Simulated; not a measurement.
# How long does G₀W₀@HSE06 take for SiS2?

The system is a crystal of composition SiS2. A run at the G₀W₀@HSE06 level (6 atoms, 4×4×4 k mesh) took 46 s, on one NVIDIA H100 GPU and 2 threads of an AMD EPYC 7R13 (Zen 3). Every run below took under five minutes.

Cell: 6 atoms, space group I-42d, edges of 5.853 Å, angles of 123.3°, 123.3° and 84.4°, 22.34 Å³ per atom. Single points, run with an electronic-structure code. Settings: no spin polarisation.

| Method | Basis | k mesh | Gap (eV) | Pressure (GPa) | Largest force (eV/Å) | Wall time | Hardware | Notes |
| --- | --- | --- | --- | --- | --- | --- | --- | --- |
| PBE | PAW, 420 eV | 7×7×7 | 3.24 | 2.1 | 0.248 | 28 s | 1 thread, Intel Xeon at 2.3 GHz | also forces, stress and bands on a path |
| r²SCAN | PAW, 500 eV | 6×6×6 | 3.55 | 0.2 | 0.037 | 8.1 s | 2 threads, AMD EPYC 7R13 (Zen 3) | also forces, stress and bands on a path |
| HSE06 | PAW, 420 eV | 4×4×4 | 4.34 | 0.1 | 0.041 | 31 s | 1 × NVIDIA H100 + 2 threads, AMD EPYC 7R13 (Zen 3) | also forces, stress and bands on a path |
| PBE0 | PAW, 420 eV | 4×4×4 | 5.06 | 0.0 | 0.051 | 32 s | 1 × NVIDIA H100 + 2 threads, AMD EPYC 7R13 (Zen 3) | also forces, stress and bands on a path |
| PBE0 | PAW, 420 eV | 6×6×6 | 4.94 | 0.0 | 0.051 | 3.1 min | 1 × NVIDIA H100 + 2 threads, AMD EPYC 7R13 (Zen 3) | also forces, stress, bands on a path and fields on a grid |
| G₀W₀@HSE06 | PAW, 420 eV | 4×4×4 | 4.99 | – | – | 46 s | 1 × NVIDIA H100 + 2 threads, AMD EPYC 7R13 (Zen 3) | 304 empty bands; screening to 100 eV; contour deformation |
| G₀W₀@PBEsol | PAW, 420 eV | 4×4×4 | 4.59 | – | – | 36 s | 1 × NVIDIA H100 + 2 threads, AMD EPYC 7R13 (Zen 3) | 674 empty bands; screening to 170 eV; contour deformation |

No ratio to PBE is drawn for the higher levels, since the runs differ in hardware and settings. The 4.99 eV of G₀W₀@HSE06 is a quasiparticle gap; its starting point has 4.34 eV.

The starting cell is the same as above. Relaxations of cell and atoms, run with an electronic-structure code. Settings: a 7×7×7 k mesh; no spin polarisation. Hardware for each run: 1 thread of an Intel Xeon at 2.3 GHz.

| Method | Basis | Relaxed volume (Å³/atom) | Gap (eV) | Wall time | Notes |
| --- | --- | --- | --- | --- | --- |
| LDA | PAW, 420 eV | 20.73 | 2.65 | 47 s |  |
| r²SCAN | PAW, 500 eV | 22.36 | 3.58 | 58 s | also fields on a grid |

No cost ratio is given, since the runs differ in settings.

The r²SCAN (relaxation) run was launched with `dft run input.yaml --threads 1 --pin off --max-ram 3584MiB --backend cpu --events-out ev --progress --plain --runs-dir out`.

Each time is the wall time of a single run on a shared host, where other jobs can slow it. Other jobs may have used the GPU too. The program was a development build of December 2026, and later builds may differ in speed. Gaps are read on the k mesh, which can miss the band edges. Results belong to these settings; their convergence is not shown here.
